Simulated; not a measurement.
# How long does CCSD(T) take for C2H7FOSi?

C2H7FOSi (SMILES FCOC[SiH3]) has 12 atoms, and is taken here as neutral and with spin multiplicity 1. A run at the CCSD(T)/def2-TZVPP level (264 basis functions) finished in 3.9 min, on 4 threads of an Arm Neoverse V1. Every run below took under five minutes.

Neighbour distances include: Si–C 1.90 Å, C–F 1.39 Å, C–O 1.36 to 1.43 Å, Si–H 1.48 to 1.49 Å. Single points, computed with an electronic-structure code. Hardware for each run: 4 threads of an Arm Neoverse V1.

| Method | Basis | Energy (hartree) | Correlation energy (hartree) | HOMO–LUMO gap (eV) | Dipole (D) | Wall time | Notes |
| --- | --- | --- | --- | --- | --- | --- | --- |
| PBE-D4 | def2-TZVPP (264 functions) | −544.64306 | – | 6.40 | 1.76 | 2.9 s | also forces |
| r²SCAN-D4 | def2-TZVPP (264 functions) | −544.92014 | – | 7.20 | 1.82 | 6.0 s | also forces |
| B3LYP-D4 | def2-TZVPP (264 functions) | −545.11613 | – | 8.18 | 1.84 | 6.5 s | also forces |
| PBE0-D4 | def2-TZVPP (264 functions) | −544.68325 | – | 8.65 | – | 4.0 s |  |
| ωB97X-V | def2-TZVPP (264 functions) | −544.94918 | – | 12.95 | – | 9.5 s |  |
| B2PLYP | def2-TZVPP (264 functions) | −544.77415 | – | – | – | 7.0 s | 9 frozen orbitals |
| MP2 | def2-QZVPP (508 functions) | −544.19084 | −1.03162 | – | – | 44 s | 9 frozen orbitals |
| CCSD(T) | def2-TZVPP (264 functions) | −544.17521 | −1.03657 | – | – | 3.9 min | 9 frozen orbitals |

At the same numerical settings on the same kind of machine, r²SCAN-D4/def2-TZVPP took about 2.1 times as long as PBE-D4/def2-TZVPP, and B3LYP-D4/def2-TZVPP about 2.3 times. No ratio to PBE-D4/def2-TZVPP is drawn for the other higher levels, since the runs differ in settings.

The CCSD(T)/def2-TZVPP run was launched with `dft run in.yaml --threads 4 --pin off --events-out ev --progress --plain --max-ram 10444MiB`.

Each time is the wall time of a single run on a host shared with other jobs, which makes it rough. The times of the program are those of a development build of December 2026. Unless noted, its times include a search for a lower state from other starts. The results hold for the settings shown, and need not be converged.
